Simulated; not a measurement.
# How long does r²SCAN take for ZnSnCl4?

The system is a crystal of composition ZnSnCl4. A relaxation of cell and atoms at the r²SCAN+rVV10 level (6 atoms, 6×6×6 k mesh) needed 2.6 min, on 2 threads of an Arm Neoverse V1.

Starting cell: 6 atoms, space group I-4, edges of 5.961 Å, angles of 112.2°, 112.2° and 104.1°, 27.00 Å³ per atom. Relaxation of cell and atoms, computed with an electronic-structure code. Further output: fields on a grid. Settings: plane waves to 500 eV with PAW; a 6×6×6 k mesh; no spin polarisation. r²SCAN+rVV10 took 2.6 min on 2 threads of an Arm Neoverse V1. Result: relaxed volume 25.97 Å³/atom, gap 2.78 eV.

Starting cell: 6 atoms, space group P1, edges of 6.045, 5.828 and 5.953 Å, angles of 111.6°, 112.5° and 104.8°, 26.65 Å³ per atom. Relaxation of cell and atoms, computed with an electronic-structure code. Further output: fields on a grid. Settings: plane waves to 420 eV with PAW; a 4×4×4 k mesh; no spin polarisation. PBEsol took 3.0 min on 2 threads of an Arm Neoverse V1. Result: relaxed volume 27.97 Å³/atom, gap 2.93 eV.

The r²SCAN+rVV10 run was launched with `dft run input.yaml --threads 2 --pin off --max-ram 2211MiB --backend cpu --events-out ev --progress --plain --runs-dir out`.

Times are wall-clock times, each measured once on a host shared with other jobs, which makes it rough. The program was a development build of December 2026, and later builds may differ in speed. Gaps are read on the k mesh, which can miss the band edges. The results hold for the settings shown, and need not be converged.
